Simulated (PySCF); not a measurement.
# The cost of calculations on C6H8O

C6H8O (SMILES CC1CC=CC1=O) has 15 atoms, and is taken here as neutral and with spin multiplicity 1. An NMR calculation at the PBE0/pcSseg-1 level (159 basis functions) took 21 s in PySCF, on 1 thread of an Arm Neoverse V1.

Neighbour distances: C–O 1.21 Å, C–C 1.33 to 1.53 Å, C–H 1.08 to 1.09 Å. NMR calculations, computed with PySCF 2.14.0 (with in-house routines). Settings: density fitting. Each run used 1 thread of an Arm Neoverse V1.

| Method | Basis | Mean C shielding (ppm) | Mean H shielding (ppm) | HOMO–LUMO gap (eV) | Wall time | Notes |
| --- | --- | --- | --- | --- | --- | --- |
| B97-D | def2-SVPD (207 functions) | 93.3 | 28.86 | 3.24 | 48 s |  |
| PBE | ANO-RCC-VDZP (138 functions) | 84.3 | 28.49 | 3.14 | 90 s | also field gradients and a triplet excitation |
| PBE0 | pcSseg-1 (159 functions) | 80.6 | 28.51 | 5.80 | 21 s | continuum solvent, benzene; also field gradients |

No ratio to PBE/ANO-RCC-VDZP is drawn for PBE0/pcSseg-1, since the runs differ in settings.

Each time is the wall time of a single run on a shared host, where other jobs can slow it. The results hold for the settings shown, and need not be converged.
